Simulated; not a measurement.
# SnSe2: results and run times by method

SnSe2 has 3 atoms, and is taken here with a charge of −1 and with spin multiplicity 4, which need not be its ground state. A run at the CCSD(T)/def2-SVPD level (114 basis functions) finished in 26 s, on 2 threads of an Arm Neoverse V2, building on an earlier run. Every run below took under five minutes.

Neighbour distances: Sn–Se 2.56 Å. Single points, run with an electronic-structure code. Settings: unrestricted; no search from other starts; core potential; started from an earlier run. Hardware for each run: 2 threads of an Arm Neoverse V2.

| Method | Basis | Energy (hartree) | Correlation energy (hartree) | Wall time | Notes |
| --- | --- | --- | --- | --- | --- |
| PBE-D4 | def2-TZVPD (170 functions) | −5016.78068 | – | 7.5 s |  |
| r²SCAN-D4 | def2-TZVPD (170 functions) | −5017.55460 | – | 18 s |  |
| CAM-B3LYP-D4 | def2-TZVPD (170 functions) | −5017.71967 | – | 23 s |  |
| PBE0-D4 | def2-TZVPD (170 functions) | −5016.93373 | – | 15 s |  |
| ωB97M-V | def2-TZVPD (170 functions) | −5017.17076 | – | 62 s |  |
| PBE-QIDH | def2-TZVPD (170 functions) | −5016.08787 | – | 23 s | 22 frozen orbitals |
| MP2 | def2-TZVPD (170 functions) | −5013.92890 | −0.79060 | 11 s | 22 frozen orbitals |
| RPA@PBE | def2-TZVPD (170 functions) | −5014.25827 | −1.19814 | 12 s | 22 frozen orbitals |
| CCSD(T) | def2-SVPD (114 functions) | −5013.10758 | −0.56758 | 26 s | 22 frozen orbitals |

No ratio to PBE-D4/def2-TZVPD is drawn for the higher levels, because of different settings or a start from an earlier run. The highest filled level lies above zero in at least one run, where the extra charge is then held only by the finite basis.

The CCSD(T)/def2-SVPD run was launched with `dft run in.yaml --threads 2 --pin off --events-out ev --progress --plain --max-ram 4352MiB`.

Each time is the wall time of a single run on a host shared with other jobs, which makes it rough. The times of the program are those of a development build of December 2026. Results belong to these settings; their convergence is not shown here.
